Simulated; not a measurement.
# How long does CCSD(T) take for C2H8BClSi?

C2H8BClSi (SMILES C[SiH2]CBCl) has 13 atoms, and is taken here as neutral and with spin multiplicity 1. A run at the CCSD(T)/def2-SVP level (118 basis functions) took 13 s, on 2 threads of an Arm Neoverse V1. Every run below took under a minute.

Neighbour distances include: B–Cl 1.78 Å, Si–C 1.89 to 1.92 Å, B–C 1.54 Å, Si–H 1.49 Å. Single points, run with an electronic-structure code. Each one ran with 2 threads of an Arm Neoverse V1.

| Method | Basis | Energy (hartree) | Correlation energy (hartree) | Wall time | Notes |
| --- | --- | --- | --- | --- | --- |
| MP2 | def2-TZVPP (289 functions) | −854.40324 | −0.76972 | 8.4 s | 13 frozen orbitals |
| CCSD(T) | def2-SVP (118 functions) | −853.95492 | −0.69429 | 13 s | 13 frozen orbitals |

No cost ratio is given, since the runs differ in settings.

Another geometry was used too. Neighbour distances include: B–Cl 1.71 Å, Si–C 1.90 to 1.93 Å, B–C 1.55 Å, Si–H 1.47 Å. Single point, run with an electronic-structure code. Settings: def2-SVP (118 functions); no search from other starts. r²SCAN-D4 took 2.7 s on 2 threads of an Arm Neoverse V1. Result: energy −855.18492 hartree.

The CCSD(T)/def2-SVP run was launched with `dft run input.yaml --threads 2 --pin off --max-ram 4350MiB --events-out events.jsonl --progress --plain --runs-dir runs`.

Times are wall-clock times, each measured once on a shared host, where other jobs can slow it. The times of the program are those of a development build of December 2026. Unless noted, its times include a search for a lower state from other starts. Results belong to these settings; their convergence is not shown here.
